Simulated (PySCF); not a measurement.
C6H8O2 at 2 levels of theory: results, times and hardware

C6H8O2 (SMILES C=C(C(=O)O)C1CC1) has 16 atoms, and is taken here as neutral and with spin multiplicity 1. An NMR calculation at the PBE0/pcSseg-1 level (176 basis functions) took 30 s in PySCF, on 1 thread of an Arm Neoverse V1. Every run below took under a minute.

Neighbour distances: C–O 1.21 to 1.34 Å, C–C 1.33 to 1.51 Å, O–H 0.97 Å, C–H 1.08 Å. NMR calculations, computed with PySCF 2.14.0 (with in-house routines). Settings: density fitting. Each run used 1 thread of an Arm Neoverse V1.

Method  Basis                     Mean C shielding (ppm)  Mean H shielding (ppm)  HOMO–LUMO gap (eV)  Wall time  Notes
HSE06   6-31G* (128 functions)    119.8                   29.53                   5.25                29 s
PBE0    pcSseg-1 (176 functions)  104.3                   28.77                   5.95                30 s       also field gradients and fields on a grid

No ratio is drawn from the two times, since the runs differ in settings.

Each time is the wall time of a single run on a host shared with other jobs, which makes it rough. Results belong to these settings; their convergence is not shown here.
